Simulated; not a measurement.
# What r²SCAN and CCSD(T) cost for CH2ClGe

CH2ClGe (SMILES Cl[CH]=[GeH]) has 5 atoms, and is taken here as neutral and with spin multiplicity 2. A run at the CCSD(T)/def2-SVP level (74 basis functions) took 16 s, on 1 thread of an Arm Neoverse V1. Every run below took under a minute.

Neighbour distances: Ge–C 1.97 Å, C–Cl 1.73 Å, Ge–H 1.61 Å, C–H 1.09 Å. Single points, computed with an electronic-structure code. Settings: unrestricted. Each one ran with 1 thread of an Arm Neoverse V1.

| Method | Basis | Energy (hartree) | Correlation energy (hartree) | Wall time | Notes |
| --- | --- | --- | --- | --- | --- |
| MP2 | def2-TZVPP (149 functions) | −2574.40362 | −0.55712 | 16 s | 15 frozen orbitals |
| CCSD(T) | def2-SVP (74 functions) | −2573.88063 | −0.50349 | 16 s | 15 frozen orbitals |

No ratio is drawn from the two times, since the runs differ in settings.

Another geometry was used too. Neighbour distances: Ge–C 1.95 Å, C–Cl 1.69 Å, Ge–H 1.62 Å, C–H 1.09 Å. Single point, computed with an electronic-structure code. Settings: def2-SVP (74 functions); unrestricted; no search from other starts. r²SCAN-D4 took 5.4 s on 1 thread of an Arm Neoverse V1. Result: energy −2575.92491 hartree.

The CCSD(T)/def2-SVP run was launched with `dft run input.yaml --threads 1 --pin off --max-ram 2610MiB --events-out events.jsonl --progress --plain --runs-dir runs`.

Times are wall-clock times, each measured once on a host shared with other jobs, which makes it rough. The program was a development build of December 2026, and later builds may differ in speed. Unless noted, its times include a search for a lower state from other starts. The results hold for the settings shown, and need not be converged.
